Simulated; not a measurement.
# Tl2Cl: results and run times by method

Tl2Cl has 3 atoms, and is taken here with a charge of +1 and with spin multiplicity 5, which need not be its ground state. A run at the CCSD(T)/def2-TZVPP level (142 basis functions) took 17 s, on 4 threads of an Intel Xeon 6975P-C (Granite Rapids), building on an earlier run. Every run below took under a minute.

Neighbour distances: Tl–Tl 3.00 Å, Tl–Cl 2.63 Å. Single points, run with an electronic-structure code. Settings: unrestricted; no search from other starts; core potential; started from an earlier run. Each run used 4 threads of an Intel Xeon 6975P-C (Granite Rapids).

| Method | Basis | Energy (hartree) | Correlation energy (hartree) | Wall time | Notes |
| --- | --- | --- | --- | --- | --- |
| LDA | def2-TZVP (137 functions) | −802.85014 | – | 0.55 s |  |
| PBE-D4 | def2-TZVP (137 functions) | −804.71431 | – | 1.0 s |  |
| r²SCAN-D4 | def2-TZVP (137 functions) | −804.95987 | – | 2.4 s |  |
| B3LYP-D4 | def2-TZVP (137 functions) | −804.96442 | – | 1.6 s |  |
| PBE0-D4 | def2-TZVP (137 functions) | −804.67468 | – | 1.4 s |  |
| ωB97M-V | def2-TZVP (137 functions) | −804.63086 | – | 10 s |  |
| MP2 | def2-TZVP (137 functions) | −803.00851 | −0.83100 | 2.1 s | 13 frozen orbitals |
| RPA@PBE | def2-TZVP (137 functions) | −803.27269 | −1.15902 | 2.1 s | 13 frozen orbitals |
| CCSD(T) | def2-TZVPP (142 functions) | −803.01821 | −0.84065 | 17 s | 13 frozen orbitals |

No ratio to PBE-D4/def2-TZVP is drawn for the higher levels, because of different settings or a start from an earlier run.

The CCSD(T)/def2-TZVPP run was launched with `dft run in.yaml --threads 4 --pin off --events-out ev --progress --plain --max-ram 3916MiB`.

Each time is the wall time of a single run on a host shared with other jobs, which makes it rough. The program was a development build of December 2026, and later builds may differ in speed. The results hold for the settings shown, and need not be converged.
